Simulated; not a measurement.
# CHAlP at 13 levels of theory: results, times and hardware

CHAlP has 4 atoms, and is taken here as neutral and with spin multiplicity 4, which need not be its ground state. A run at the CCSDT(Q)/cc-pVDZ level (55 basis functions) needed 3.3 min, on 1 thread of an Arm Neoverse V2. Every run below took under five minutes.

Neighbour distances: C–P 1.69 Å, Al–C 1.89 Å, Al–H 1.59 Å. Single points, computed with an electronic-structure code. Hardware for each run: 1 thread of an Arm Neoverse V2.

| Method | Basis | Energy (hartree) | Correlation energy (hartree) | Wall time | Notes |
| --- | --- | --- | --- | --- | --- |
| PBE | cc-pVDZ (55 functions) | −621.95417 | – | 6.5 s | unrestricted |
| B97M-V | cc-pVDZ (55 functions) | −622.15867 | – | 27 s | unrestricted |
| r²SCAN | cc-pVDZ (55 functions) | −622.22743 | – | 13 s | unrestricted |
| HF | cc-pVDZ (55 functions) | −620.96719 | – | 4.1 s | unrestricted |
| B3LYP | cc-pVDZ (55 functions) | −622.33628 | – | 6.0 s | unrestricted |
| PBE0 | cc-pVDZ (55 functions) | −622.00617 | – | 7.0 s | unrestricted |
| ωB97M-V | cc-pVDZ (55 functions) | −622.23744 | – | 36 s | unrestricted |
| B2PLYP | cc-pVDZ (55 functions) | −622.00266 | – | 8.0 s | 11 frozen orbitals; unrestricted |
| MP2 | 6-31G* (55 functions) | −621.13602 | −0.20359 | 3.2 s | 11 frozen orbitals; unrestricted |
| RPA@PBE | cc-pVDZ (55 functions) | −621.38820 | −0.46185 | 10 s | 11 frozen orbitals; unrestricted |
| MRCISD+Q(7,6) | STO-3G (24 functions) | −613.84207 | – | 1.2 s | frozen core; restricted open-shell |
| CCSD(T) | cc-pVDZ (55 functions) | −621.25174 | −0.28454 | 32 s | 11 frozen orbitals; unrestricted |
| CCSDT(Q) | cc-pVDZ (55 functions) | −621.25993 | −0.29274 | 3.3 min | 11 frozen orbitals; unrestricted |

No ratio to PBE/cc-pVDZ is drawn for the higher levels, because of different settings or searches for a lower state. ⟨S²⟩ of the unrestricted determinant reaches 4.11, against 3.75 for a pure spin state. CCSDT(Q)/cc-pVDZ lies 8.19 millihartree below CCSD(T)/cc-pVDZ. The T1 diagnostic reaches 0.065, so coupled cluster is less dependable here than usual.

The CCSDT(Q)/cc-pVDZ run was launched with `dft run in.yaml --threads 1 --pin off --events-out ev --progress --plain --max-ram 2393MiB`.

Each time is the wall time of a single run on a shared host, where other jobs can slow it. The times of the program are those of a development build of December 2026. Unless noted, its times include a search for a lower state from other starts. The results hold for the settings shown, and need not be converged.
